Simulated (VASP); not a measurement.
# What PBE and r²SCAN cost for Al3H2

The system is a crystal of composition Al3H2. A run at the r²SCAN level (5 atoms, 14×14×14 k mesh) finished in 33 min in VASP, with 1 MPI rank on an Intel Xeon.

Cell: 5 atoms, space group I4/mmm, edges of 6.772 Å, angles of 154.7°, 154.7° and 36°, 11.31 Å³ per atom. Single points with forces and stress, run with VASP 6.6.1. Settings: a 14×14×14 k mesh; no spin polarisation.
- PBE (plane waves to 520 eV with PAW (Al, H); also fields on a grid): 4.4 min with 1 MPI rank on an Intel Xeon 6975P-C (Granite Rapids); no gap, pressure −0.1 GPa, largest force 0.002 eV/Å
- r²SCAN (plane waves to 550 eV with PAW (Al, H)): 33 min with 1 MPI rank on an Intel Xeon; no gap, pressure −3.2 GPa, largest force 0.101 eV/Å

No cost ratio is given, since the runs differ in hardware and settings. The time of r²SCAN includes a first step with PBE, which took 8.3 min.

Each step of the r²SCAN run was launched with `mpirun -np 1 vasp_std > vasp.out`.

Each time is the wall time of a single run on a shared host, where other jobs can slow it. The results hold for the settings shown, and need not be converged.
